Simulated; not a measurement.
# The cost of calculations on C2H3GaZn

C2H3GaZn has 7 atoms, and is taken here as neutral and with spin multiplicity 1. A run at the r²SCAN-D4/def2-SVP level (106 basis functions) took 3.3 s, on 2 threads of an Intel Xeon at 2.5 GHz (Skylake/Cascade Lake). Every run below took under a minute.

Neighbour distances include: Ga–C 2.12 Å, Zn–C 2.44 Å, C–C 1.22 Å, Zn–H 1.51 Å. Single points, run with an electronic-structure code. Each one ran with 2 threads of an Intel Xeon at 2.5 GHz (Skylake/Cascade Lake).

| Method | Basis | Energy (hartree) | Wall time | Notes |
| --- | --- | --- | --- | --- |
| r²SCAN-D4 | def2-SVP (106 functions) | −3781.50415 | 3.3 s | no search from other starts |
| HF | STO-3G (49 functions) | −3734.44023 | 13 s |  |

No ratio is drawn from the two times, since the runs differ in settings.

The r²SCAN-D4/def2-SVP run was launched with `dft run input.yaml --threads 2 --pin off --max-ram 4350MiB --events-out events.jsonl --progress --plain --runs-dir runs`.

Each time is the wall time of a single run on a shared host, where other jobs can slow it. The program was a development build of December 2026, and later builds may differ in speed. Unless noted, its times include a search for a lower state from other starts. The results hold for the settings shown, and need not be converged.
